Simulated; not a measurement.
# What BLYP and CCSD(T) cost for AlBH4O

AlBH4O (SMILES [BH2][AlH][OH]) has 7 atoms, and is taken here as neutral and with spin multiplicity 1. A run at the CCSD(T)/def2-TZVPP level (160 basis functions) needed 18 s, on 2 threads of an Arm Neoverse V1. Every run below took under a minute.

Neighbour distances include: Al–O 1.70 Å, Al–B 2.12 Å, Al–H 1.60 Å, O–H 0.96 Å. Single points, computed with an electronic-structure code. Each run used 2 threads of an Arm Neoverse V1.

| Method | Basis | Energy (hartree) | Correlation energy (hartree) | HOMO–LUMO gap (eV) | Dipole (D) | Wall time | Notes |
| --- | --- | --- | --- | --- | --- | --- | --- |
| BLYP-D4 | def2-TZVPP (160 functions) | −344.93815 | – | 2.99 | – | 1.5 s |  |
| revPBE-D4 | def2-TZVPP (160 functions) | −344.87707 | – | 2.99 | – | 1.4 s |  |
| B97M-V | def2-TZVPP (160 functions) | −344.88617 | – | 3.40 | – | 5.5 s |  |
| r²SCAN-D4 | def2-TZVPP (160 functions) | −344.86950 | – | 3.53 | 0.75 | 3.2 s | also forces |
| HSE06-D4 | def2-TZVPP (160 functions) | −344.70810 | – | 4.35 | – | 2.0 s |  |
| PBE0-D4 | def2-TZVPP (160 functions) | −344.72017 | – | 5.14 | – | 1.8 s |  |
| r²SCANh-D4 | def2-TZVPP (160 functions) | −344.86293 | – | 4.32 | – | 3.2 s |  |
| PBE-QIDH | def2-TZVPP (160 functions) | −344.61654 | – | – | – | 2.9 s | 7 frozen orbitals |
| MP2 | def2-QZVPP (304 functions) | −344.31976 | −0.45238 | – | – | 9.0 s | 7 frozen orbitals |
| RPA@PBE | def2-TZVPP (160 functions) | −344.55246 | −0.73084 | – | – | 3.9 s | 7 frozen orbitals |
| CCSD(T) | def2-TZVPP (160 functions) | −344.32078 | −0.46581 | – | – | 18 s | 7 frozen orbitals |

At the same numerical settings on the same kind of machine, PBE-QIDH/def2-TZVPP took about 1.9 times as long as BLYP-D4/def2-TZVPP, RPA@PBE/def2-TZVPP about 2.6 times and CCSD(T)/def2-TZVPP about 12 times. No ratio to BLYP-D4/def2-TZVPP is drawn for r²SCAN-D4/def2-TZVPP or MP2/def2-QZVPP, since the runs differ in settings.

The CCSD(T)/def2-TZVPP run was launched with `dft run in.yaml --threads 2 --pin off --events-out ev --progress --plain --max-ram 4352MiB`.

Each time is the wall time of a single run on a shared host, where other jobs can slow it. The times of the program are those of a development build of December 2026. Unless noted, its times include a search for a lower state from other starts. The results hold for the settings shown, and need not be converged.
